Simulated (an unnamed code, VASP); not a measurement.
How long does r²SCAN take for Au2B?

The system is a crystal of composition Au2B. A run at the r²SCAN level (3 atoms, 7×7×8 k mesh) finished in 3.9 min in VASP, with 1 MPI rank on an Intel Xeon.

Starting cell: 3 atoms, space group P6/mmm, edges of 4.740, 4.740 and 2.619 Å, angles of 90°, 90° and 120°, 16.98 Å³ per atom. Relaxation of cell and atoms, computed with the unnamed code. Settings: plane waves to 420 eV with PAW; a 6×6×6 k mesh; no spin polarisation; PBE. Result: relaxed volume 16.84 Å³/atom, no gap.

Another cell: 3 atoms, space group P6/mmm, edges of 3.974, 3.974 and 3.407 Å, angles of 90°, 90° and 120°, 15.53 Å³ per atom. Single point with forces and stress, computed with VASP 6.6.1. Settings: plane waves to 550 eV with PAW (Au, B); a 7×7×8 k mesh; no spin polarisation. r²SCAN took 3.9 min with 1 MPI rank on an Intel Xeon. Result: no gap, pressure 44.3 GPa, largest force 0.008 eV/Å.

The time of r²SCAN includes a first step with PBE, which took 46 s.

Each step of the r²SCAN run was launched with:
    mpirun -np 1 vasp_std > vasp.out

Each time is the wall time of a single run on a shared host, where other jobs can slow it. The unnamed code was a development build of December 2026. Results belong to these settings; their convergence is not shown here.
